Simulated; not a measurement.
How long does r²SCAN take for C3LiO?

C3LiO (SMILES O=C1[C]2[Li-][C+]21) has 5 atoms, and is taken here as neutral and with spin multiplicity 2. A run at the r²SCAN-D4/def2-SVP level (65 basis functions) needed 3.3 s, on 1 thread of an Arm Neoverse V1. Every run below took under ten seconds.

Neighbour distances: C–O 1.19 Å, C–C 1.38 to 1.43 Å, Li–C 1.94 Å. Single points, run with an electronic-structure code. Settings: unrestricted. Each run used 1 thread of an Arm Neoverse V1.

Method     Basis                    Energy (hartree)  Wall time  Notes
r²SCAN-D4  def2-SVP (65 functions)  −196.67769        3.3 s      no search from other starts
HF         STO-3G (25 functions)    −193.20117        0.26 s

No cost ratio is given, since the runs differ in settings.

The r²SCAN-D4/def2-SVP run was launched with:
    dft run input.yaml --threads 1 --pin off --max-ram 2610MiB --events-out events.jsonl --progress --plain --runs-dir runs

Times are wall-clock times, each measured once on a shared host, where other jobs can slow it. The times of the program are those of a development build of December 2026. Unless noted, its times include a search for a lower state from other starts. The results hold for the settings shown, and need not be converged.
